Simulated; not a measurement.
# Timings for CH3BClGa: HF and r²SCAN

CH3BClGa has 7 atoms, and is taken here as neutral and with spin multiplicity 1. A run at the r²SCAN-D4/def2-SVP level (93 basis functions) took 1.8 s, on 2 threads of an Arm Neoverse V1.

Neighbour distances include: Ga–Cl 2.29 Å, B–Cl 1.90 Å, B–C 1.41 Å, C–H 1.08 Å. Single points, computed with an electronic-structure code. Each run used 2 threads of an Arm Neoverse V1.

| Method | Basis | Energy (hartree) | Wall time | Notes |
| --- | --- | --- | --- | --- |
| r²SCAN-D4 | def2-SVP (93 functions) | −2449.28169 | 1.8 s | no search from other starts |
| HF | STO-3G (40 functions) | −2418.87935 | 0.70 s |  |

No cost ratio is given, since the runs differ in settings.

The r²SCAN-D4/def2-SVP run was launched with `dft run input.yaml --threads 2 --pin off --max-ram 4350MiB --events-out events.jsonl --progress --plain --runs-dir runs`.

Each time is the wall time of a single run on a shared host, where other jobs can slow it. The program was a development build of December 2026, and later builds may differ in speed. Unless noted, its times include a search for a lower state from other starts. Results belong to these settings; their convergence is not shown here.
